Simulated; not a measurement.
# Timings for Li2ZnSn: PBE and r²SCAN

The system is a crystal of composition Li2ZnSn. A relaxation of cell and atoms at the r²SCAN level (4 atoms, 12×12×12 k mesh) took 1.8 min, on 1 thread of an Arm Neoverse V1. Every run below took under five minutes.

Starting cell: 4 atoms, space group F-43m, edges of 4.557 Å, angles of 60°, 16.72 Å³ per atom. Relaxations of cell and atoms, run with an electronic-structure code. Settings: a 12×12×12 k mesh; no spin polarisation.

| Method | Basis | Relaxed volume (Å³/atom) | Gap (eV) | Wall time | Hardware |
| --- | --- | --- | --- | --- | --- |
| PBE | PAW, 420 eV | 17.35 | none | 38 s | 1 thread, Arm Neoverse V2 |
| r²SCAN | PAW, 500 eV | 16.87 | 0.04 | 1.8 min | 1 thread, Arm Neoverse V1 |

No cost ratio is given, since the runs differ in hardware and settings.

The r²SCAN run was launched with `dft run input.yaml --threads 1 --pin off --max-ram 2560MiB --backend cpu --events-out ev --progress --plain --runs-dir out`.

Each time is the wall time of a single run on a host shared with other jobs, which makes it rough. The program was a development build of December 2026, and later builds may differ in speed. Gaps are read on the k mesh, which can miss the band edges. Results belong to these settings; their convergence is not shown here.
